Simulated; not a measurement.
# ThS2: results and run times by method

The system is a crystal of composition ThS2. A run at the r²SCAN level (12 atoms, 4×7×4 k mesh) took 93 s, on 1 thread of an Intel Xeon Platinum 8259CL (Cascade Lake).

Cell: 12 atoms, space group Pnma, edges of 7.267, 4.273 and 8.615 Å, angles of 90°, 22.29 Å³ per atom. Single points with forces, stress, populations and field gradients, run with an electronic-structure code. Settings: a 4×7×4 k mesh. Each run used 1 thread of an Intel Xeon Platinum 8259CL (Cascade Lake).
- PBE+SOC (plane waves to 420 eV with fully relativistic PAW; noncollinear spin): 6.8 min; gap 0.89 eV, pressure 1.0 GPa, largest force 0.020 eV/Å
- r²SCAN (plane waves to 500 eV with PAW; no spin polarisation): 93 s; gap 1.31 eV, pressure 1.5 GPa, largest force 0.032 eV/Å

No cost ratio is given, since the runs differ in settings.

The r²SCAN run was launched with `dft run input.yaml --threads 1 --pin off --max-ram 3072MiB --backend cpu --events-out ev --progress --plain --runs-dir out`.

Times are wall-clock times, each measured once on a host shared with other jobs, which makes it rough. The program was a development build of December 2026, and later builds may differ in speed. With spin, its times can include a search for a lower state. Gaps are read on the k mesh, which can miss the band edges. Results belong to these settings; their convergence is not shown here.
